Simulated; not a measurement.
# How long does CCSD(T) take for SiH3SOI?

SiH3SOI (SMILES O[SiH](S)I) has 7 atoms, and is taken here as neutral and with spin multiplicity 1. A run at the CCSD(T)/def2-TZVPP level (207 basis functions) needed 46 s, on 4 threads of an Intel Xeon Platinum 8488C (Sapphire Rapids).

Neighbour distances include: Si–I 2.45 Å, Si–S 2.13 Å, Si–O 1.63 Å, S–H 1.34 Å. Single points, computed with an electronic-structure code. Settings: core potential. Hardware for each run: 4 threads of an Intel Xeon Platinum 8488C (Sapphire Rapids).

| Method | Basis | Energy (hartree) | Correlation energy (hartree) | HOMO–LUMO gap (eV) | Dipole (D) | Wall time | Notes |
| --- | --- | --- | --- | --- | --- | --- | --- |
| LDA | def2-TZVPP (207 functions) | −1059.11100 | – | 4.80 | – | 0.85 s |  |
| BLYP-D4 | def2-TZVPP (207 functions) | −1062.54194 | – | 4.80 | – | 1.1 s |  |
| B97M-V | def2-TZVPP (207 functions) | −1062.38941 | – | 5.45 | – | 4.0 s |  |
| r²SCAN-D4 | def2-TZVPP (207 functions) | −1062.63440 | – | 5.43 | 0.86 | 2.4 s | also forces |
| HSE06-D4 | def2-TZVPP (207 functions) | −1062.26470 | – | 6.13 | – | 2.0 s |  |
| PBE0-D4 | def2-TZVPP (207 functions) | −1062.28378 | – | 6.90 | – | 1.8 s |  |
| ωB97X-V | def2-TZVPP (207 functions) | −1062.45949 | – | 11.25 | – | 4.0 s |  |
| PBE-QIDH | def2-TZVPP (207 functions) | −1061.94718 | – | – | – | 3.0 s | 15 frozen orbitals |
| MP2 | def2-QZVPP (369 functions) | −1061.19927 | −1.25178 | – | – | 8.5 s | 15 frozen orbitals |
| RPA@PBE | def2-TZVPP (207 functions) | −1061.36278 | −1.49335 | – | – | 2.8 s | 15 frozen orbitals |
| CCSD(T) | def2-TZVPP (207 functions) | −1060.98807 | −1.06594 | – | – | 46 s | 15 frozen orbitals |

With matching settings and hardware, PBE-QIDH/def2-TZVPP took about 2.7 times as long as BLYP-D4/def2-TZVPP, RPA@PBE/def2-TZVPP about 2.5 times and CCSD(T)/def2-TZVPP about 41 times. No ratio to BLYP-D4/def2-TZVPP is drawn for r²SCAN-D4/def2-TZVPP or MP2/def2-QZVPP, since the runs differ in settings.

The CCSD(T)/def2-TZVPP run was launched with `dft run in.yaml --threads 4 --pin off --events-out ev --progress --plain --max-ram 10444MiB`.

Times are wall-clock times, each measured once on a host shared with other jobs, which makes it rough. The times of the program are those of a development build of December 2026. Unless noted, its times include a search for a lower state from other starts. Results belong to these settings; their convergence is not shown here.
